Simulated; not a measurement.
# What CAM-B3LYP and PBE0 cost for MgSiHO

MgSiHO (SMILES [O]1[Mg][SiH]1) has 4 atoms, and is taken here as neutral and with spin multiplicity 2. A geometry optimisation at the PBE0-D4/def2-TZVP level (106 basis functions) took 37 s, on 2 threads of an Intel Xeon Platinum 8488C (Sapphire Rapids).

Neighbour distances at the start: Mg–Si 2.57 Å, Si–O 1.57 Å, Mg–O 1.90 Å, Si–H 1.52 Å. Geometry optimisations, run with an electronic-structure code. Settings: unrestricted.

| Method | Basis | Energy (hartree) | Dipole (D) | Wall time | Hardware |
| --- | --- | --- | --- | --- | --- |
| CAM-B3LYP | def2-mTZVP (63 functions) | −565.40992 | 4.76 | 42 s | 2 threads, Arm Neoverse V1 |
| PBE0-D4 | def2-TZVP (106 functions) | −565.13718 | 3.90 | 37 s | 2 threads, Intel Xeon Platinum 8488C (Sapphire Rapids) |

No cost ratio is given, since the runs differ in hardware and settings.

The PBE0-D4/def2-TZVP run was launched with `dft run in.yaml --threads 2 --pin off --events-out ev --progress --plain --max-ram 4352MiB`.

Each time is the wall time of a single run on a host shared with other jobs, which makes it rough. The times of the program are those of a development build of December 2026. Unless noted, its times include a search for a lower state from other starts. The results hold for the settings shown, and need not be converged.
